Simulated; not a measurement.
# Timings for CH5GeNZn: HF and r²SCAN

CH5GeNZn has 9 atoms, and is taken here as neutral and with spin multiplicity 1. A run at the r²SCAN-D4/def2-SVP level (116 basis functions) needed 1.4 s, on 2 threads of an Intel Xeon 6975P-C (Granite Rapids). Every run below took under ten seconds.

Neighbour distances include: Ge–N 1.65 Å, Zn–N 2.37 Å, Zn–C 2.02 Å, Zn–H 1.53 Å. Single points, computed with an electronic-structure code. Hardware for each run: 2 threads of an Intel Xeon 6975P-C (Granite Rapids).
- r²SCAN-D4 (def2-SVP, 116 functions; no search from other starts): 1.4 s; energy −3951.55940 hartree, HOMO–LUMO gap 3.11 eV
- HF (STO-3G, 51 functions): 2.2 s; energy −3902.92506 hartree

No ratio is drawn from the two times, since the runs differ in settings.

The r²SCAN-D4/def2-SVP run was launched with `dft run input.yaml --threads 2 --pin off --max-ram 4350MiB --events-out events.jsonl --progress --plain --runs-dir runs`.

Each time is the wall time of a single run on a shared host, where other jobs can slow it. The program was a development build of December 2026, and later builds may differ in speed. Unless noted, its times include a search for a lower state from other starts. Results belong to these settings; their convergence is not shown here.
